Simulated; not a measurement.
# What PBEsol and HSE06 cost for BeIn31P32

The system is a supercell of composition BeIn31P32. A run at the HSE06 level (64 atoms, 1×1×1 shifted k mesh) needed 1.8 min, on one NVIDIA GB300 GPU and 8 threads of an Arm Neoverse V2. Every run below took under five minutes.

Cell: 64 atoms, edges of 11.756 Å, angles of 90°, 25.39 Å³ per atom. Single point with forces, populations and analysis of states, computed with an electronic-structure code. Settings: plane waves to 420 eV with PAW; a 1×1×1 shifted k mesh; spin-polarised; symmetry off. HSE06 took 1.8 min on one NVIDIA GB300 GPU and 8 threads of an Arm Neoverse V2. Result: largest force 0.169 eV/Å.

At one k point in this cell, the results of HSE06 may be off.

Starting cell: 64 atoms, edges of 11.756 Å, angles of 90°, 25.39 Å³ per atom. Its atoms' positions may differ from those above. Relaxation of the atoms, computed with an electronic-structure code. Further output: populations. Settings: plane waves to 420 eV with PAW; a 1×1×1 shifted k mesh; spin-polarised; symmetry off. PBEsol took 13 s on one NVIDIA GB300 GPU and 8 threads of an Arm Neoverse V2. Result: no gap, net moment 0.60 μB.

The HSE06 run was launched with `dft run in.yaml --threads 8 --pin off --max-ram 118750MiB --runs-dir r --events-out ev --progress --plain --backend cuda --devices 0,`.

Times are wall-clock times, each measured once on a shared host, where other jobs can slow it. Other jobs may have used the GPU too. The program was a development build of December 2026, and later builds may differ in speed. With spin, its times can include a search for a lower state. The 1×1×1 mesh is coarse, and a denser one would cost more. Results belong to these settings; their convergence is not shown here.
